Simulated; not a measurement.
# Timings for C2H12BNSi: PBE0 and B3LYP

C2H12BNSi has 17 atoms, and is taken here as neutral and with spin multiplicity 1. A geometry optimisation at the B3LYP-D4/def2-SVP level (134 basis functions) needed 35 s, on 4 threads of an Arm Neoverse V1. Every run below took under five minutes.

Neighbour distances at the start include: Si–N 1.72 Å, B–C 1.57 Å, Si–H 1.49 Å, N–H 1.01 to 1.03 Å. No bond of normal length joins C2H7B and SiNH5, which come within 1.87 Å. Geometry optimisation, computed with an electronic-structure code. Settings: 6-31G* (103 functions). PBE0-D4 took 75 s on 2 threads of an Arm Neoverse V1. Result: energy −452.21002 hartree, dipole 4.43 D.

Neighbour distances at the start include: Si–N 1.73 Å, B–C 1.57 Å, Si–H 1.49 to 1.50 Å, N–H 1.01 to 1.04 Å. No bond of normal length joins C2H7B and SiNH5, which come within 1.87 Å. Geometry optimisation, run with an electronic-structure code. Settings: def2-SVP (134 functions). B3LYP-D4 took 35 s on 4 threads of an Arm Neoverse V1. Result: energy −452.39500 hartree, dipole 4.49 D.

The B3LYP-D4/def2-SVP run was launched with `dft run input.yaml --threads 4 --pin off --max-ram 5120MiB --backend cpu --events-out ev --progress --plain --runs-dir out`.

Times are wall-clock times, each measured once on a shared host, where other jobs can slow it. The times of the program are those of a development build of December 2026. Unless noted, its times include a search for a lower state from other starts. The results hold for the settings shown, and need not be converged.
